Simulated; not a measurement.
What PBE and CCSD(T) cost for CH4Cl2OSSi

CH4Cl2OSSi (SMILES CO[Si](S)(Cl)Cl) has 10 atoms, and is taken here as neutral and with spin multiplicity 1. A run at the CCSD(T)/def2-TZVPP level (286 basis functions) needed 9.0 s, on one NVIDIA H100 GPU and 2 threads of an AMD EPYC 7R13 (Zen 3). Every run below took under ten seconds.

Neighbour distances include: Si–Cl 2.03 to 2.05 Å, Si–S 2.12 Å, Si–O 1.61 Å, C–O 1.42 Å. Single points, run with an electronic-structure code. Each run used one NVIDIA H100 GPU and 2 threads of an AMD EPYC 7R13 (Zen 3).

Method     Basis                       Energy (hartree)  Correlation energy (hartree)  HOMO–LUMO gap (eV)  Dipole (D)  Wall time  Notes
PBE-D4     def2-TZVPP (286 functions)  −1723.28347       –                             5.52                1.62        2.7 s      also forces
r²SCAN-D4  def2-TZVPP (286 functions)  −1723.93664       –                             6.12                1.68        2.9 s      also forces
PBE0-D4    def2-TZVPP (286 functions)  −1723.42437       –                             7.76                –           2.2 s
ωB97M-V    def2-TZVPP (286 functions)  −1723.98138       –                             11.98               1.72        3.7 s      also forces
ωB97X-V    def2-TZVPP (286 functions)  −1723.82702       –                             12.36               –           2.8 s
B2PLYP     def2-TZVPP (286 functions)  −1723.51347       –                             –                   –           5.5 s      22 frozen orbitals
MP2        def2-QZVPP (514 functions)  −1722.03309       −1.17281                      –                   –           5.5 s      22 frozen orbitals
CCSD(T)    def2-TZVPP (286 functions)  −1721.99617       −1.18732                      –                   –           9.0 s      22 frozen orbitals

No ratio to PBE-D4/def2-TZVPP is drawn for the higher levels, because of different settings or a GPU on a shared host.

The CCSD(T)/def2-TZVPP run was launched with:
    dft run in.yaml --threads 2 --pin off --events-out ev --progress --plain --max-ram 22528MiB --backend cuda --devices 0, --max-vram 18GiB

Times are wall-clock times, each measured once on a shared host, where other jobs can slow it. Other jobs may have used the GPU too. The times of the program are those of a development build of December 2026. Unless noted, its times include a search for a lower state from other starts. Results belong to these settings; their convergence is not shown here.
